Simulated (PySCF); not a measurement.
# How long does TPSS take for NdF2?

NdF2 has 3 atoms, and is taken here with a charge of +2 and with spin multiplicity 1. A run at the TPSS level (58 basis functions) needed 2.9 s in PySCF, on 2 threads of an Intel Xeon Platinum 8488C (Sapphire Rapids), building on an earlier run. Every run below took under ten seconds.

Neighbour distances: Nd–F 1.89 Å. Single points with forces, run with PySCF 2.14.0. Settings: Nd lcecp-2-SVP with ECP48, F def2-SVP (58 functions); density fitting; 2 f electrons in the core, outside the multiplicity; started from an earlier run. Hardware for each run: 2 threads of an Intel Xeon Platinum 8488C (Sapphire Rapids).

| Method | Energy (hartree) | HOMO–LUMO gap (eV) | Wall time |
| --- | --- | --- | --- |
| PBE | −238.66392 | 5.93 | 2.3 s |
| TPSS | −238.84878 | 6.15 | 2.9 s |

No cost ratio is given, because of a start from an earlier run.

The TPSS run was launched with `OMP_NUM_THREADS=2 python run.py`.

Each time is the wall time of a single run on a shared host, where other jobs can slow it. Results belong to these settings; their convergence is not shown here.
